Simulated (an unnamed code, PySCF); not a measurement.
# C4H2N2: results and run times by method

C4H2N2 (SMILES N#CC=C[C]=[N-]) has 8 atoms, and is taken here with a charge of −1 and with spin multiplicity 2. A run at the PBE0-DH/def2-TZVP level (198 basis functions) finished in 6.0 s in the unnamed code, on 4 threads of an Arm Neoverse V1.

Neighbour distances: C–N 1.18 Å, C–C 1.39 to 1.42 Å, C–H 1.09 Å. Single point, run with PySCF 2.14.0 (with in-house routines). Settings: ma-def2-TZVP (222 functions); unrestricted; density fitting; continuum solvent, acetonitrile; ωB97X-D3(BJ). Result: energy −263.39038 hartree.

Another geometry was used too. Neighbour distances: C–N 1.17 to 1.24 Å, C–C 1.34 to 1.47 Å, C–H 0.95 to 1.08 Å. The geometry need not be a minimum. Single point, computed with the unnamed code. Settings: def2-TZVP (198 functions); unrestricted. PBE0-DH (6 frozen orbitals) took 6.0 s on 4 threads of an Arm Neoverse V1. Result: energy −262.85902 hartree.

The PBE0-DH/def2-TZVP run was launched with `dft run in.yaml --threads 4 --pin off --events-out ev --progress --plain --max-ram 10444MiB`.

Each time is the wall time of a single run on a host shared with other jobs, which makes it rough. The unnamed code was a development build of December 2026, and later builds may differ in speed. Unless noted, its times include a search for a lower state from other starts. The results hold for the settings shown, and need not be converged.
